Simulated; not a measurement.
# C2H6F3HfN: results and run times by method

C2H6F3HfN has 13 atoms, and is taken here as neutral and with spin multiplicity 1. A run at the CCSD(T)/def2-TZVPP level (326 basis functions) finished in 24 s, on one NVIDIA H100 GPU and 2 threads of an AMD EPYC 7R13 (Zen 3). Every run below took under a minute.

Neighbour distances include: Hf–F 1.91 to 1.92 Å, Hf–N 2.01 Å, Hf–C 3.05 to 3.06 Å, C–N 1.45 Å. Single points, run with an electronic-structure code. Settings: core potential. Each one ran with one NVIDIA H100 GPU and 2 threads of an AMD EPYC 7R13 (Zen 3).

| Method | Basis | Energy (hartree) | Correlation energy (hartree) | HOMO–LUMO gap (eV) | Dipole (D) | Wall time | Notes |
| --- | --- | --- | --- | --- | --- | --- | --- |
| BLYP-D4 | def2-TZVPP (326 functions) | −482.53503 | – | 4.45 | – | 3.2 s |  |
| revPBE-D4 | def2-TZVPP (326 functions) | −482.54339 | – | 4.52 | – | 3.6 s |  |
| B97M-V | def2-TZVPP (326 functions) | −482.50499 | – | 4.97 | – | 6.0 s |  |
| r²SCAN-D4 | def2-TZVPP (326 functions) | −482.44043 | – | 4.94 | 2.62 | 5.5 s | also forces |
| BHLYP-D4 | def2-TZVPP (326 functions) | −482.32804 | – | 8.35 | – | 3.4 s |  |
| HSE06-D4 | def2-TZVPP (326 functions) | −482.13678 | – | 5.87 | – | 3.8 s |  |
| PBE0-D4 | def2-TZVPP (326 functions) | −482.15831 | – | 6.62 | – | 3.8 s |  |
| PBE-QIDH | def2-TZVPP (326 functions) | −482.02017 | – | – | – | 5.5 s | 6 frozen orbitals |
| MP2 | def2-QZVPP (603 functions) | −481.77723 | −1.79666 | – | – | 5.5 s | 6 frozen orbitals |
| RPA@PBE | def2-TZVPP (326 functions) | −482.36252 | −2.50855 | – | – | 6.5 s | 6 frozen orbitals |
| CCSD(T) | def2-TZVPP (326 functions) | −481.67504 | −1.71552 | – | – | 24 s | 6 frozen orbitals |

No ratio to BLYP-D4/def2-TZVPP is drawn for the higher levels, because of different settings or a GPU on a shared host.

The CCSD(T)/def2-TZVPP run was launched with `dft run in.yaml --threads 2 --pin off --events-out ev --progress --plain --max-ram 22528MiB --backend cuda --devices 0, --max-vram 18GiB`.

Each time is the wall time of a single run on a host shared with other jobs, which makes it rough. Other jobs may have used the GPU too. The times of the program are those of a development build of December 2026. Unless noted, its times include a search for a lower state from other starts. The results hold for the settings shown, and need not be converged.
